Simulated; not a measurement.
# AlSi48C47H: results and run times by method

The system is a supercell of composition AlSi48C47H with a charge of +1 per cell. A run at the HSE06 level (97 atoms, 1×1×1 shifted k mesh) needed 2.6 min, on 8 threads of an AMD EPYC 9R45 (Zen 5), building on an earlier run.

Cell: 97 atoms, edges of 10.718, 10.718 and 10.129 Å, angles of 90°, 90° and 120°, 10.39 Å³ per atom. Single points with forces, computed with an electronic-structure code. Settings: spin-polarised; total moment held. Each one ran with 8 threads of an AMD EPYC 9R45 (Zen 5).
- PBE (plane waves to 420 eV with PAW (an earlier set); 2×2×2 shifted mesh; started from an earlier run; also populations, field gradients and analysis of states): 38 s; gap 0.30 eV, largest force 0.073 eV/Å, net moment 1.00 μB
- r²SCAN (plane waves to 500 eV with PAW (an earlier set); 1×1×1 shifted mesh): 20 s; gap 0.60 eV, largest force 0.299 eV/Å, net moment 1.00 μB
- HSE06 (plane waves to 420 eV with PAW (an earlier set); 1×1×1 shifted mesh; started from an earlier run; also populations, field gradients and analysis of states): 2.6 min; largest force 0.255 eV/Å

No ratio to PBE is drawn for r²SCAN or HSE06, since the runs differ in settings. At one k point in this cell, the results of HSE06 may be off.

The HSE06 run was launched with `dft run input.yaml --threads 8 --pin off --max-ram 18841MiB --backend cpu --events-out ev --progress --plain --runs-dir out`.

Each time is the wall time of a single run on a host shared with other jobs, which makes it rough. The times of the program are those of a development build of December 2026. With spin, its times can include a search for a lower state. Gaps lie between the cell's highest filled and lowest empty level on the k mesh. The results hold for the settings shown, and need not be converged.
